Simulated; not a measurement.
CH2NS2 at 6 levels of theory: results, times and hardware

CH2NS2 (SMILES NC(=S)[S-]) has 6 atoms, and is taken here with a charge of −1 and with spin multiplicity 1. A run at the CCSD(T)/def2-TZVPPD level (210 basis functions) finished in 88 s, on 2 threads of an Arm Neoverse V2.

Neighbour distances: C–S 1.70 Å, C–N 1.37 Å, N–H 1.01 Å. Single points, computed with an electronic-structure code. Settings: def2-TZVPPD (210 functions). Hardware for each run: 2 threads of an Arm Neoverse V2.

Method     Energy (hartree)  Correlation energy (hartree)  HOMO–LUMO gap (eV)  Wall time  Notes
PBE-D4     −890.14256        –                             –                   2.8 s
r²SCAN-D4  −890.48001        –                             –                   6.0 s
B3LYP-D4   −890.62992        –                             –                   3.9 s
PBE0-D4    −890.20213        –                             4.53                4.0 s
ωB97M-V    −890.50833        –                             –                   13 s
CCSD(T)    −889.44635        −0.79502                      –                   88 s       12 frozen orbitals

At the same numerical settings on the same kind of machine, r²SCAN-D4 took about 2.1 times as long as PBE-D4, ωB97M-V about 4.5 times and CCSD(T) about 31 times.

The CCSD(T) run was launched with:
    dft run in.yaml --threads 2 --pin off --events-out ev --progress --plain --max-ram 4352MiB

Times are wall-clock times, each measured once on a host shared with other jobs, which makes it rough. The program was a development build of December 2026, and later builds may differ in speed. Unless noted, its times include a search for a lower state from other starts. Results belong to these settings; their convergence is not shown here.
